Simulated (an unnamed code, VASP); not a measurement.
# How long does r²SCAN take for V2Cu2O7?

The system is a periodic cell of composition V2Cu2O7. A run at the r²SCAN+U level (22 atoms, 5×5×5 k mesh) took 23 s in the unnamed code, on 6 threads of an AMD EPYC 9R45 (Zen 5).

Cell: 22 atoms, space group Fdd2, edges of 10.829, 5.291 and 11.157 Å, angles of 72.6°, 27.8° and 79.6°, 12.71 Å³ per atom. Single point with forces and stress, run with the unnamed code. Settings: plane waves to 500 eV with PAW (an earlier set); a 5×5×5 k mesh; no spin polarisation. r²SCAN+U (U = 1 eV on V) took 23 s on 6 threads of an AMD EPYC 9R45 (Zen 5). Result: no gap, pressure 0.2 GPa, largest force 0.998 eV/Å.

The forces show that the atoms are well away from equilibrium.

The cell is the same as above. Single point with forces, stress and populations, computed with VASP 6.6.1. Settings: plane waves to 520 eV with PAW (Cu, O, V_sv); a 6×6×6 k mesh; spin-polarised; PBEsol. Result: gap 0.57 eV, pressure 0.7 GPa, largest force 1.284 eV/Å.

The forces show that the atoms are well away from equilibrium.

The r²SCAN+U run was launched with `dft run input.yaml --threads 6 --pin off --max-ram 14336MiB --backend cpu --events-out ev --progress --plain --runs-dir out`.

Times are wall-clock times, each measured once on a host shared with other jobs, which makes it rough. The unnamed code was a development build of December 2026, and later builds may differ in speed. Gaps are read on the k mesh, which can miss the band edges. The results hold for the settings shown, and need not be converged.
